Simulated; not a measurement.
# C2H6BFS at 8 levels of theory: results, times and hardware

C2H6BFS has 11 atoms, and is taken here as neutral and with spin multiplicity 1. A run at the CCSD(T)/def2-TZVPP level (250 basis functions) needed 2.2 min, on 4 threads of an Arm Neoverse V2. Every run below took under five minutes.

Neighbour distances include: C–S 1.88 Å, B–S 2.17 Å, C–F 1.36 Å, B–C 1.55 to 1.57 Å. Single points, run with an electronic-structure code. Hardware for each run: 4 threads of an Arm Neoverse V2.

| Method | Basis | Energy (hartree) | Correlation energy (hartree) | HOMO–LUMO gap (eV) | Dipole (D) | Wall time | Notes |
| --- | --- | --- | --- | --- | --- | --- | --- |
| PBE-D4 | def2-TZVPP (250 functions) | −602.38158 | – | 5.29 | 1.81 | 2.2 s | also forces |
| r²SCAN-D4 | def2-TZVPP (250 functions) | −602.65958 | – | 5.86 | 1.84 | 4.2 s | also forces |
| B3LYP-D4 | def2-TZVPP (250 functions) | −602.83194 | – | 7.06 | 1.90 | 3.9 s | also forces |
| PBE0-D4 | def2-TZVPP (250 functions) | −602.43129 | – | 7.55 | – | 2.5 s |  |
| ωB97X-V | def2-TZVPP (250 functions) | −602.66951 | – | 12.00 | – | 6.5 s |  |
| B2PLYP | def2-TZVPP (250 functions) | −602.50636 | – | – | – | 4.8 s | 9 frozen orbitals |
| MP2 | def2-QZVPP (478 functions) | −601.92735 | −0.95063 | – | – | 19 s | 9 frozen orbitals |
| CCSD(T) | def2-TZVPP (250 functions) | −601.92242 | −0.96600 | – | – | 2.2 min | 9 frozen orbitals |

With matching settings and hardware, r²SCAN-D4/def2-TZVPP took about 1.9 times as long as PBE-D4/def2-TZVPP, and B3LYP-D4/def2-TZVPP about 1.8 times. No ratio to PBE-D4/def2-TZVPP is drawn for the other higher levels, since the runs differ in settings.

The CCSD(T)/def2-TZVPP run was launched with `dft run in.yaml --threads 4 --pin off --events-out ev --progress --plain --max-ram 10444MiB`.

Each time is the wall time of a single run on a shared host, where other jobs can slow it. The program was a development build of December 2026, and later builds may differ in speed. Unless noted, its times include a search for a lower state from other starts. Results belong to these settings; their convergence is not shown here.
